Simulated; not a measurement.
# The cost of calculations on La2Ni2I

The system is a crystal of composition La2Ni2I. A relaxation of cell and atoms at the r²SCAN level (5 atoms, 9×9×4 k mesh) took 2.3 min, on 8 threads of an Arm Neoverse V2. Every run below took under five minutes.

Starting cell: 5 atoms, space group P-6m2, edges of 4.136, 4.136 and 8.888 Å, angles of 90°, 90° and 120°, 26.33 Å³ per atom. Relaxations of cell and atoms, computed with an electronic-structure code. Settings: a 9×9×4 k mesh.
- PBE (plane waves to 420 eV with PAW; no spin polarisation): 19 s on 8 threads of an Arm Neoverse V1; relaxed volume 26.41 Å³/atom, no gap
- PBEsol (plane waves to 420 eV with PAW; no spin polarisation): 23 s on 8 threads of an Arm Neoverse V1; relaxed volume 24.88 Å³/atom, no gap
- r²SCAN (plane waves to 500 eV with PAW; spin-polarised; also populations): 2.3 min on 8 threads of an Arm Neoverse V2; relaxed volume 26.11 Å³/atom, no gap

No ratio to PBE is drawn for r²SCAN, since the runs differ in hardware and settings.

The r²SCAN run was launched with `dft run input.yaml --threads 8 --pin off --max-ram 14336MiB --backend cpu --events-out ev --progress --plain --runs-dir out`.

Each time is the wall time of a single run on a shared host, where other jobs can slow it. The program was a development build of December 2026, and later builds may differ in speed. Some runs may not have reached the lowest state. Results belong to these settings; their convergence is not shown here.
